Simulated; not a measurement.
What BLYP and CCSD(T) cost for CH3Cl2InSe

CH3Cl2InSe (SMILES C[Se][In]([Cl])[Cl]) has 8 atoms, and is taken here as neutral and with spin multiplicity 1. A run at the CCSD(T)/def2-SVP level (123 basis functions) took 15 s, on 4 threads of an Arm Neoverse V1. Every run below took under a minute.

Neighbour distances: In–Se 2.47 Å, In–Cl 2.31 to 2.32 Å, C–Se 1.96 Å, C–H 1.09 Å. Single points, computed with an electronic-structure code. Settings: core potential. Hardware for each run: 4 threads of an Arm Neoverse V1.

Method      Basis                       Energy (hartree)  Correlation energy (hartree)  HOMO–LUMO gap (eV)  Dipole (D)  Wall time  Notes
BLYP-D4     def2-TZVPP (255 functions)  −3552.16912       –                             3.02                –           3.4 s
revPBE-D4   def2-TZVPP (255 functions)  −3551.87888       –                             3.17                –           3.1 s
B97M-V      def2-TZVPP (255 functions)  −3551.51845       –                             3.63                –           17 s
r²SCAN-D4   def2-TZVPP (255 functions)  −3552.17047       –                             3.55                3.07        8.0 s      also forces
HSE06-D4    def2-TZVPP (255 functions)  −3551.54878       –                             4.30                –           6.5 s
PBE0-D4     def2-TZVPP (255 functions)  −3551.56487       –                             5.06                –           6.0 s
r²SCANh-D4  def2-TZVPP (255 functions)  −3552.14961       –                             4.26                –           9.5 s
PBE-QIDH    def2-TZVPP (255 functions)  −3550.86566       –                             –                   –           9.5 s      24 frozen orbitals
MP2         def2-TZVPP (255 functions)  −3548.96239       −1.09604                      –                   –           6.0 s      24 frozen orbitals
RPA@PBE     def2-TZVPP (255 functions)  −3549.48755       −1.69749                      –                   –           8.5 s      24 frozen orbitals
CCSD(T)     def2-SVP (123 functions)    −3547.98153       −0.78197                      –                   –           15 s       24 frozen orbitals

At the same numerical settings on the same kind of machine, PBE-QIDH/def2-TZVPP took about 2.8 times as long as BLYP-D4/def2-TZVPP, MP2/def2-TZVPP about 1.8 times and RPA@PBE/def2-TZVPP about 2.5 times. No ratio to BLYP-D4/def2-TZVPP is drawn for r²SCAN-D4/def2-TZVPP or CCSD(T)/def2-SVP, since the runs differ in settings.

The CCSD(T)/def2-SVP run was launched with:
    dft run in.yaml --threads 4 --pin off --events-out ev --progress --plain --max-ram 10444MiB

Times are wall-clock times, each measured once on a shared host, where other jobs can slow it. The program was a development build of December 2026, and later builds may differ in speed. Unless noted, its times include a search for a lower state from other starts. The results hold for the settings shown, and need not be converged.
